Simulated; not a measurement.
# What r²SCAN and HSE06 cost for Ga31SnAs32

The system is a supercell of composition Ga31SnAs32. A run at the HSE06 level (64 atoms, 1×1×1 shifted k mesh) needed 91 s, on one NVIDIA GB200 GPU and 8 threads of an Arm Neoverse V2. Every run below took under five minutes.

Cell: 64 atoms, edges of 11.320 Å, angles of 90°, 22.67 Å³ per atom. Single points with forces, populations and analysis of states, run with an electronic-structure code. Settings: a 1×1×1 shifted k mesh; spin-polarised; symmetry off. Each run used one NVIDIA GB200 GPU and 8 threads of an Arm Neoverse V2.

| Method | Basis | Gap (eV) | Largest force (eV/Å) | Net moment (μB) | Wall time |
| --- | --- | --- | --- | --- | --- |
| r²SCAN | PAW, 500 eV | 0.10 | 0.044 | 0.99 | 8.6 s |
| HSE06 | PAW, 420 eV | – | 0.104 | – | 91 s |

No cost ratio is given, since the runs differ in settings. At one k point in this cell, the results of HSE06 may be off.

The HSE06 run was launched with `dft run in.yaml --threads 8 --pin off --max-ram 118750MiB --runs-dir r --events-out ev --progress --plain --backend cuda --devices 0, --max-vram 170GiB`.

Each time is the wall time of a single run on a host shared with other jobs, which makes it rough. Other jobs may have used the GPU too. The program was a development build of December 2026, and later builds may differ in speed. With spin, its times can include a search for a lower state. Gaps lie between the cell's highest filled and lowest empty level on the k mesh. Results belong to these settings; their convergence is not shown here.
